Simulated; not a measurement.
# Timings for Li2CuSn: PBE and r²SCAN

The system is a crystal of composition Li2CuSn. A relaxation of cell and atoms at the r²SCAN level (4 atoms, 14×14×14 k mesh) needed 2.1 min, on 1 thread of an Arm Neoverse V1. Every run below took under five minutes.

Starting cell: 4 atoms, space group F-43m, edges of 4.412 Å, angles of 60°, 15.18 Å³ per atom. Relaxations of cell and atoms, run with an electronic-structure code. Settings: a 14×14×14 k mesh; no spin polarisation. Each one ran with 1 thread of an Arm Neoverse V1.
- PBE (plane waves to 420 eV with PAW): 75 s; relaxed volume 15.70 Å³/atom, no gap
- r²SCAN (plane waves to 500 eV with PAW): 2.1 min; relaxed volume 15.34 Å³/atom, no gap

No cost ratio is given, since the runs differ in settings.

The r²SCAN run was launched with `dft run input.yaml --threads 1 --pin off --max-ram 2560MiB --backend cpu --events-out ev --progress --plain --runs-dir out`.

Times are wall-clock times, each measured once on a host shared with other jobs, which makes it rough. The program was a development build of December 2026, and later builds may differ in speed. Results belong to these settings; their convergence is not shown here.
